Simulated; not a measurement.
# C12H8I2: results and run times by method

C12H8I2 has 22 atoms, and is taken here as neutral and with spin multiplicity 3, which need not be its ground state. A run at the PBE0-D4/def2-SVP level (260 basis functions) finished in 35 s, on 4 threads of an Arm Neoverse V2. Every run below took under five minutes.

Neighbour distances: C–I 2.12 Å, C–C 1.39 to 1.49 Å, C–H 1.09 Å. Single points, computed with an electronic-structure code. Settings: def2-SVP (260 functions); unrestricted; no search from other starts; core potential. Each one ran with 4 threads of an Arm Neoverse V2.

| Method | Energy (hartree) | Wall time | Notes |
| --- | --- | --- | --- |
| PBE-D4 | −1056.44081 | 71 s | started from an earlier run |
| PBE0-D4 | −1056.52181 | 35 s |  |

No cost ratio is given, since the runs differ in settings.

The PBE0-D4 run was launched with `dft run in.yaml --threads 4 --pin off --events-out ev --progress --plain --max-ram 6963MiB`.

Times are wall-clock times, each measured once on a shared host, where other jobs can slow it. The times of the program are those of a development build of December 2026. The results hold for the settings shown, and need not be converged.
